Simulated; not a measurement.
# How long does HSE06 take for KLaGeSe4?

The system is a crystal of composition KLaGeSe4. A run at the HSE06 level (14 atoms, 2×2×2 k mesh) needed 2.5 min, on one NVIDIA H100 GPU and 2 threads of an AMD EPYC 7R13 (Zen 3). Every run below took under five minutes.

Cell: 14 atoms, space group P2_1, edges of 6.962, 7.118 and 9.049 Å, angles of 90°, 107.6° and 90°, 30.54 Å³ per atom. Single points with forces, stress and bands on a path, run with an electronic-structure code. Settings: no spin polarisation. Each one ran with one NVIDIA H100 GPU and 2 threads of an AMD EPYC 7R13 (Zen 3).

| Method | Basis | k mesh | Gap (eV) | Pressure (GPa) | Largest force (eV/Å) | Wall time | Notes |
| --- | --- | --- | --- | --- | --- | --- | --- |
| PBE | PAW, 420 eV | 4×4×4 | 1.75 | 1.1 | 0.305 | 29 s |  |
| r²SCAN | PAW, 500 eV | 4×4×4 | 2.11 | 0.0 | 0.005 | 22 s | also fields on a grid |
| HSE06 | PAW, 420 eV | 2×2×2 | 2.63 | 0.0 | 0.157 | 2.5 min |  |
| PBE0 | PAW, 420 eV | 2×2×2 | 3.33 | 0.0 | 0.165 | 2.0 min |  |

No ratio to PBE is drawn for r²SCAN, HSE06 or PBE0, since the runs differ in settings.

Starting cell: 14 atoms, space group P2_1, edges of 7.011, 7.169 and 9.211 Å, angles of 90°, 107.5° and 90°, 31.54 Å³ per atom. Relaxation of cell and atoms, run with an electronic-structure code. Settings: plane waves to 500 eV with PAW; a 4×4×4 k mesh; no spin polarisation. r²SCAN took 90 s on one NVIDIA H100 GPU and 2 threads of an AMD EPYC 7R13 (Zen 3). Result: relaxed volume 30.54 Å³/atom, gap 2.11 eV.

Times are wall-clock times, each measured once on a shared host, where other jobs can slow it. Other jobs may have used the GPU too. The times of the program are those of a development build of December 2026. Gaps are read on the k mesh, which can miss the band edges. The results hold for the settings shown, and need not be converged.
